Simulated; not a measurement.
# How long does HSE06 take for Zr32HO63F?

The system is a supercell of composition Zr32HO63F. A run at the HSE06 level (97 atoms, 1×1×1 shifted k mesh) needed 34 s, on one NVIDIA GB200 GPU and 8 threads of an Arm Neoverse V2. Every run below took under a minute.

Cell: 97 atoms, edges of 10.256, 10.423 and 10.590 Å, angles of 90°, 99.6° and 90°, 11.51 Å³ per atom. Single points with forces, populations and analysis of states, computed with an electronic-structure code. Settings: a 1×1×1 shifted k mesh; no spin polarisation; symmetry off. Hardware for each run: one NVIDIA GB200 GPU and 8 threads of an Arm Neoverse V2.

| Method | Basis | Gap (eV) | Largest force (eV/Å) | Wall time |
| --- | --- | --- | --- | --- |
| r²SCAN | PAW, 500 eV | 3.36 | 0.155 | 4.4 s |
| HSE06 | PAW, 420 eV | 4.27 | 0.265 | 34 s |

No ratio is drawn from the two times, since the runs differ in settings.

The HSE06 run was launched with `dft run in.yaml --threads 8 --pin off --max-ram 118750MiB --runs-dir r --events-out ev --progress --plain --backend cuda --devices 0, --max-vram 170GiB`.

Times are wall-clock times, each measured once on a shared host, where other jobs can slow it. Other jobs may have used the GPU too. The program was a development build of December 2026, and later builds may differ in speed. Gaps lie between the cell's highest filled and lowest empty level on the k mesh. The results hold for the settings shown, and need not be converged.
